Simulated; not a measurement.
# InSiNH3OF at 2 levels of theory: results, times and hardware

InSiNH3OF (SMILES [NH2+]=[SiH][O+]=[In-2][F]) has 8 atoms, and is taken here as neutral and with spin multiplicity 1. A run at the r²SCAN-D4/def2-SVP level (101 basis functions) took 2.3 s, on 2 threads of an Intel Xeon Platinum 8259CL (Cascade Lake).

Neighbour distances include: In–F 2.27 Å, In–O 2.49 Å, Si–O 1.53 Å, Si–N 1.70 Å. Single points, computed with an electronic-structure code. Hardware for each run: 2 threads of an Intel Xeon Platinum 8259CL (Cascade Lake).
- r²SCAN-D4 (def2-SVP, 101 functions; no search from other starts; core potential): 2.3 s; energy −711.05317 hartree, HOMO–LUMO gap 4.56 eV
- HF (STO-3G, 54 functions): 0.93 s; energy −6195.78739 hartree

No ratio is drawn from the two times, since the runs differ in settings.

The r²SCAN-D4/def2-SVP run was launched with `dft run input.yaml --threads 2 --pin off --max-ram 4350MiB --events-out events.jsonl --progress --plain --runs-dir runs`.

Times are wall-clock times, each measured once on a shared host, where other jobs can slow it. The times of the program are those of a development build of December 2026. Unless noted, its times include a search for a lower state from other starts. Results belong to these settings; their convergence is not shown here.
